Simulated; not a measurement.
# The cost of calculations on CH3F3GeSi

CH3F3GeSi (SMILES [F][GeH]1[CH2][Si]1(F)F) has 9 atoms, and is taken here as neutral and with spin multiplicity 1. A run at the CCSD(T)/def2-SVP level (121 basis functions) took 16 s, on 2 threads of an Intel Xeon 6975P-C (Granite Rapids). Every run below took under a minute.

Neighbour distances include: Ge–Si 2.30 Å, Ge–F 1.75 Å, Ge–C 2.06 Å, Si–F 1.61 to 1.62 Å. Single points, computed with an electronic-structure code. Hardware for each run: 2 threads of an Intel Xeon 6975P-C (Granite Rapids).

| Method | Basis | Energy (hartree) | Correlation energy (hartree) | Wall time | Notes |
| --- | --- | --- | --- | --- | --- |
| MP2 | def2-TZVPP (256 functions) | −2703.79617 | −1.27934 | 7.8 s | 18 frozen orbitals |
| CCSD(T) | def2-SVP (121 functions) | −2702.75605 | −1.05250 | 16 s | 18 frozen orbitals |

No cost ratio is given, since the runs differ in settings.

The CCSD(T)/def2-SVP run was launched with `dft run input.yaml --threads 2 --pin off --max-ram 4350MiB --events-out events.jsonl --progress --plain --runs-dir runs`.

Each time is the wall time of a single run on a host shared with other jobs, which makes it rough. The times of the program are those of a development build of December 2026. Unless noted, its times include a search for a lower state from other starts. Results belong to these settings; their convergence is not shown here.
